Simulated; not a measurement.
# Timings for CH5BClN: PBE, CCSD(T) and more

CH5BClN has 9 atoms, and is taken here with a charge of −1 and with spin multiplicity 2. A run at the CCSD(T)/def2-SVP level (85 basis functions) finished in 38 s, on 1 thread of an Arm Neoverse N1. Every run below took under a minute.

Neighbour distances include: B–Cl 1.92 Å, C–N 1.43 Å, B–N 1.50 Å, N–H 1.02 Å. Single points, run with an electronic-structure code. Settings: def2-SVP (85 functions); unrestricted. Each one ran with 1 thread of an Arm Neoverse N1.

| Method | Energy (hartree) | Correlation energy (hartree) | Wall time | Notes |
| --- | --- | --- | --- | --- |
| PBE | −580.34378 | – | 6.3 s |  |
| r²SCAN | −580.60210 | – | 11 s |  |
| HF | −579.18418 | – | 1.8 s |  |
| B3LYP | −580.72173 | – | 7.2 s |  |
| ωB97M-V | −580.60897 | – | 28 s |  |
| MP2 | −579.71986 | −0.53568 | 2.2 s | 8 frozen orbitals |
| CCSD(T) | −579.78262 | −0.59845 | 38 s | 8 frozen orbitals |

No ratio to PBE is drawn for the higher levels, because of different settings or searches for a lower state. MP2 gives 90 % of the correlation energy of CCSD(T).

The CCSD(T) run was launched with `dft run run.yaml --threads 1 --pin off --max-ram 3480MiB --events-out events.jsonl --progress --plain --runs-dir runs`.

Times are wall-clock times, each measured once on a host shared with other jobs, which makes it rough. The program was a development build of December 2026, and later builds may differ in speed. Unless noted, its times include a search for a lower state from other starts. Results belong to these settings; their convergence is not shown here.
